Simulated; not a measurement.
# Timings for Na5: PBE, CCSD(T) and more

Na5 has 5 atoms, and is taken here as neutral and with spin multiplicity 2. A run at the CCSD(T)/def2-SVP level (75 basis functions) needed 13 s, on 4 threads of an Arm Neoverse V2, building on an earlier run. Every run below took under a minute.

Neighbour distances: Na–Na 3.24 to 4.06 Å. Single points, computed with an electronic-structure code. Settings: unrestricted; no search from other starts; started from an earlier run. Each run used 4 threads of an Arm Neoverse V2.

| Method | Basis | Energy (hartree) | Correlation energy (hartree) | Dipole (D) | Wall time | Notes |
| --- | --- | --- | --- | --- | --- | --- |
| PBE | def2-TZVP (160 functions) | −810.89465 | – | 0.06 | 8.0 s | also forces |
| revPBE | def2-TZVP (160 functions) | −811.26903 | – | – | 7.5 s |  |
| r²SCAN | def2-TZVP (160 functions) | −811.30773 | – | – | 18 s |  |
| HF | def2-TZVP (160 functions) | −809.27164 | – | – | 4.7 s |  |
| PBE0 | def2-TZVP (160 functions) | −810.96234 | – | – | 13 s |  |
| CCSD(T) | def2-SVP (75 functions) | −809.04992 | −0.07303 | – | 13 s | 5 frozen orbitals |

No ratio to PBE/def2-TZVP is drawn for r²SCAN/def2-TZVP, PBE0/def2-TZVP or CCSD(T)/def2-SVP, since the runs differ in settings. ⟨S²⟩ of the unrestricted determinant reaches 1.67, against 0.75 for a pure spin state. The T1 diagnostic reaches 0.058, so coupled cluster is less dependable here than usual.

The CCSD(T)/def2-SVP run was launched with `dft run in.yaml --threads 4 --pin off --events-out ev --progress --plain --max-ram 3916MiB`.

Times are wall-clock times, each measured once on a host shared with other jobs, which makes it rough. The times of the program are those of a development build of December 2026. The results hold for the settings shown, and need not be converged.
